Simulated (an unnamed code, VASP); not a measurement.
# How long does r²SCAN take for ScTlH6?

The system is a crystal of composition ScTlH6. A relaxation of cell and atoms at the r²SCAN+rVV10 level (8 atoms, 8×8×4 k mesh) finished in 31 min in VASP, with 1 MPI rank on an AMD EPYC (Zen 5).

Starting cell: 8 atoms, space group P4/mmm, edges of 3.243, 3.243 and 6.547 Å, angles of 90°, 8.61 Å³ per atom. Relaxation of cell and atoms, computed with VASP 6.6.1. Settings: plane waves to 550 eV with PAW (H, Sc_sv, Tl_d); an 8×8×4 k mesh; no spin polarisation. r²SCAN+rVV10 took 31 min with 1 MPI rank on an AMD EPYC (Zen 5). Result: relaxed volume 8.83 Å³/atom, no gap.

The time of r²SCAN+rVV10 includes a first relaxation with PBE, which took 5.4 min.

Starting cell: 8 atoms, space group P4/mmm, edges of 3.689, 3.689 and 7.365 Å, angles of 90°, 12.53 Å³ per atom. Relaxation of cell and atoms, computed with the unnamed code. Settings: plane waves to 420 eV with PAW; a 6×6×4 k mesh; no spin polarisation; PBEsol. Result: relaxed volume 8.61 Å³/atom, no gap.

Each step of the r²SCAN+rVV10 run was launched with `mpirun -np 1 vasp_std > vasp.out`.

Times are wall-clock times, each measured once on a host shared with other jobs, which makes it rough. The results hold for the settings shown, and need not be converged.
